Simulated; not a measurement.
# What PBE and CCSD(T) cost for Al2H3S

Al2H3S has 6 atoms, and is taken here as neutral and with spin multiplicity 2. A run at the CCSD(T)/def2-TZVPP level (168 basis functions) finished in 94 s, on 2 threads of an Intel Xeon Platinum 8259CL (Cascade Lake).

Neighbour distances: Al–S 2.14 to 2.26 Å, Al–Al 2.75 Å, Al–H 1.58 Å. Single points, computed with an electronic-structure code. Settings: def2-TZVPP (168 functions); unrestricted. Each one ran with 2 threads of an Intel Xeon Platinum 8259CL (Cascade Lake).
- PBE-D4: 6.0 s; energy −884.45704 hartree
- r²SCAN-D4: 11 s; energy −884.82490 hartree
- B3LYP-D4: 9.0 s; energy −884.97451 hartree
- PBE0-D4: 8.0 s; energy −884.53728 hartree
- ωB97M-V: 22 s; energy −884.83449 hartree
- CCSD(T) (15 frozen orbitals): 94 s; energy −883.54933 hartree, correlation energy −0.37347 hartree

No ratio to PBE-D4 is drawn for the higher levels, because of different settings or searches for a lower state.

The CCSD(T) run was launched with `dft run in.yaml --threads 2 --pin off --events-out ev --progress --plain --max-ram 4352MiB`.

Times are wall-clock times, each measured once on a shared host, where other jobs can slow it. The times of the program are those of a development build of December 2026. Unless noted, its times include a search for a lower state from other starts. The results hold for the settings shown, and need not be converged.
